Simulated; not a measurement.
# How long does CCSD(T) take for C3H6OSe?

C3H6OSe (SMILES C=C([SeH])CO) has 11 atoms, and is taken here as neutral and with spin multiplicity 1. A run at the CCSD(T)/def2-TZVPP level (256 basis functions) took 5.3 min, on 4 threads of an Arm Neoverse V1. Every run below took under ten minutes.

Neighbour distances include: C–Se 1.91 Å, C–O 1.41 Å, C–C 1.32 to 1.49 Å, Se–H 1.47 Å. Single points, run with an electronic-structure code. Each run used 4 threads of an Arm Neoverse V1.

| Method | Basis | Energy (hartree) | Correlation energy (hartree) | HOMO–LUMO gap (eV) | Dipole (D) | Wall time | Notes |
| --- | --- | --- | --- | --- | --- | --- | --- |
| LDA | def2-TZVPP (256 functions) | −2589.68778 | – | 4.26 | – | 2.3 s |  |
| BLYP-D4 | def2-TZVPP (256 functions) | −2594.73141 | – | 4.24 | – | 3.1 s |  |
| B97M-V | def2-TZVPP (256 functions) | −2594.28959 | – | 4.81 | – | 12 s |  |
| r²SCAN-D4 | def2-TZVPP (256 functions) | −2594.62850 | – | 4.74 | 2.08 | 7.0 s | also forces |
| HSE06-D4 | def2-TZVPP (256 functions) | −2594.23857 | – | 5.55 | – | 5.5 s |  |
| PBE0-D4 | def2-TZVPP (256 functions) | −2594.24640 | – | 6.33 | – | 4.9 s |  |
| r²SCANh-D4 | def2-TZVPP (256 functions) | −2594.61550 | – | 5.49 | – | 8.0 s |  |
| B2PLYP | def2-TZVPP (256 functions) | −2594.21082 | – | – | – | 9.5 s | 13 frozen orbitals |
| MP2 | def2-QZVPP (497 functions) | −2593.26418 | −1.36569 | – | – | 45 s | 13 frozen orbitals |
| RPA@PBE | def2-TZVPP (256 functions) | −2593.37955 | −1.59703 | – | – | 7.5 s | 13 frozen orbitals |
| CCSD(T) | def2-TZVPP (256 functions) | −2592.92856 | −1.08632 | – | – | 5.3 min | 13 frozen orbitals |

On like hardware and at like settings, B2PLYP/def2-TZVPP took about 4.1 times as long as LDA/def2-TZVPP, RPA@PBE/def2-TZVPP about 3.3 times and CCSD(T)/def2-TZVPP about 140 times. No ratio to LDA/def2-TZVPP is drawn for r²SCAN-D4/def2-TZVPP or MP2/def2-QZVPP, since the runs differ in settings.

Times are wall-clock times, each measured once on a host shared with other jobs, which makes it rough. The times of the program are those of a development build of December 2026. Unless noted, its times include a search for a lower state from other starts. The results hold for the settings shown, and need not be converged.
